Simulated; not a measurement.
# LuYCu2 at 2 levels of theory: results, times and hardware

The system is a crystal of composition LuYCu2. A relaxation of cell and atoms at the r²SCAN level (4 atoms, 12×12×12 k mesh) finished in 2.6 min, on 1 thread of an Arm Neoverse V2. Every run below took under five minutes.

Starting cell: 4 atoms, space group Fm-3m, edges of 4.822 Å, angles of 60°, 19.82 Å³ per atom. Relaxations of cell and atoms, computed with an electronic-structure code. Settings: a 12×12×12 k mesh; no spin polarisation.

| Method | Basis | Relaxed volume (Å³/atom) | Gap (eV) | Wall time | Hardware |
| --- | --- | --- | --- | --- | --- |
| PBE | PAW, 420 eV | 20.35 | none | 92 s | 1 thread, Arm Neoverse V1 |
| r²SCAN | PAW, 500 eV | 19.90 | none | 2.6 min | 1 thread, Arm Neoverse V2 |

No ratio is drawn from the two times, since the runs differ in hardware and settings.

The r²SCAN run was launched with `dft run input.yaml --threads 1 --pin off --max-ram 2560MiB --backend cpu --events-out ev --progress --plain --runs-dir out`.

Each time is the wall time of a single run on a host shared with other jobs, which makes it rough. The times of the program are those of a development build of December 2026. Results belong to these settings; their convergence is not shown here.
